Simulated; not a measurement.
# How long does r²SCAN take for AlBNH3?

AlBNH3 (SMILES B[NH][Al]) has 6 atoms, and is taken here as neutral and with spin multiplicity 1. A run at the r²SCAN-D4/def2-SVP level (61 basis functions) needed 5.8 s, on 1 thread of an AMD EPYC (Zen 3). Every run below took under ten seconds.

Neighbour distances: Al–N 1.82 Å, B–N 1.41 Å, N–H 1.02 Å, B–H 1.18 Å. Single points, computed with an electronic-structure code. Each run used 1 thread of an AMD EPYC (Zen 3).
- r²SCAN-D4 (def2-SVP, 61 functions; no search from other starts): 5.8 s; energy −323.64313 hartree
- HF (STO-3G, 22 functions): 0.61 s; energy −318.90651 hartree

No cost ratio is given, since the runs differ in settings. A busy host probably lengthened the run of r²SCAN-D4/def2-SVP.

The r²SCAN-D4/def2-SVP run was launched with `dft run input.yaml --threads 1 --pin off --max-ram 2610MiB --events-out events.jsonl --progress --plain --runs-dir runs`.

Times are wall-clock times, each measured once on a host shared with other jobs, which makes it rough. The times of the program are those of a development build of December 2026. Unless noted, its times include a search for a lower state from other starts. Results belong to these settings; their convergence is not shown here.
